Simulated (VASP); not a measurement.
# The cost of calculations on CsPdTe

The system is a crystal of composition CsPdTe. A run at the HSE06 level (6 atoms, 2×2×2 k mesh) finished in 4.3 min in VASP, with 4 MPI ranks on an Intel Xeon Platinum 8559C (Emerald Rapids). Every run below took under five minutes.

Cell: 6 atoms, space group Pmma, edges of 6.126, 5.254 and 7.074 Å, angles of 90°, 37.95 Å³ per atom. Single point with forces and stress, run with VASP 6.6.1. Settings: plane waves to 520 eV with PAW (Cs_sv, Pd, Te); a 3×4×3 k mesh; no spin polarisation. PBE took 1.7 min with 1 MPI rank on an Intel Xeon Platinum 8488C (Sapphire Rapids). Result: no gap, pressure 0.3 GPa, largest force 0.156 eV/Å.

Another cell: 6 atoms, space group Pmma, edges of 6.220, 5.335 and 7.183 Å, angles of 90°, 39.73 Å³ per atom. Single point with forces, stress and populations, computed with VASP 6.6.1. Settings: plane waves to 400 eV with PAW (Cs_sv, Pd, Te); a 2×2×2 k mesh; spin-polarised. HSE06 took 4.3 min with 4 MPI ranks on an Intel Xeon Platinum 8559C (Emerald Rapids). Result: no gap, pressure −1.7 GPa, largest force 0.799 eV/Å.

The forces show that the atoms are well away from equilibrium. The time of HSE06 includes a first step with PBE, which took 19 s.

Each step of the HSE06 run was launched with `mpirun -np 4 vasp_std > vasp.out`.

Each time is the wall time of a single run on a shared host, where other jobs can slow it. The 2×2×2 mesh is coarse, and a denser one would cost more. Results belong to these settings; their convergence is not shown here.
